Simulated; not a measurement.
The cost of calculations on NaGeH2

NaGeH2 has 4 atoms, and is taken here as neutral and with spin multiplicity 2. A run at the CCSD(T)/def2-TZVPP level (108 basis functions) needed 12 s, on 2 threads of an Intel Xeon Platinum 8259CL (Cascade Lake). Every run below took under a minute.

Neighbour distances: Na–Ge 2.78 Å, Ge–H 1.66 Å, Na–H 2.19 Å. Single points, run with an electronic-structure code. Settings: def2-TZVPP (108 functions); unrestricted. Hardware for each run: 2 threads of an Intel Xeon Platinum 8259CL (Cascade Lake).

Method     Energy (hartree)  Correlation energy (hartree)  Wall time  Notes
PBE-D4     −2240.03536       –                             3.0 s
r²SCAN-D4  −2240.42901       –                             4.0 s
B3LYP-D4   −2240.53684       –                             2.7 s
PBE0-D4    −2240.10276       –                             2.7 s
ωB97M-V    −2240.32570       –                             9.0 s
CCSD(T)    −2238.80950       −0.45104                      12 s       10 frozen orbitals

No ratio to PBE-D4 is drawn for the higher levels, because of different settings or searches for a lower state.

The CCSD(T) run was launched with:
    dft run in.yaml --threads 2 --pin off --events-out ev --progress --plain --max-ram 4352MiB

Each time is the wall time of a single run on a shared host, where other jobs can slow it. The program was a development build of December 2026, and later builds may differ in speed. Unless noted, its times include a search for a lower state from other starts. The results hold for the settings shown, and need not be converged.
